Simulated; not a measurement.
# C2H5Sn: results and run times by method

C2H5Sn has 8 atoms, and is taken here with a charge of −1 and with spin multiplicity 1. A run at the r²SCAN-D4/def2-SVPD level (112 basis functions) needed 1.8 s, on 2 threads of an Arm Neoverse V2. Every run below took under ten seconds.

Neighbour distances: C–C 1.20 Å, C–H 1.05 to 1.06 Å. No bond of normal length joins its 5 pieces, which come within 2.20 Å. Single points, run with an electronic-structure code. Each run used 2 threads of an Arm Neoverse V2.
- r²SCAN-D4 (def2-SVPD, 112 functions; no search from other starts; core potential): 1.8 s; energy −293.25699 hartree
- HF (STO-3G, 42 functions): 0.66 s; energy −6040.30553 hartree

No ratio is drawn from the two times, since the runs differ in settings.

The r²SCAN-D4/def2-SVPD run was launched with `dft run input.yaml --threads 2 --pin off --max-ram 4350MiB --events-out events.jsonl --progress --plain --runs-dir runs`.

Each time is the wall time of a single run on a shared host, where other jobs can slow it. The program was a development build of December 2026, and later builds may differ in speed. Unless noted, its times include a search for a lower state from other starts. Results belong to these settings; their convergence is not shown here.
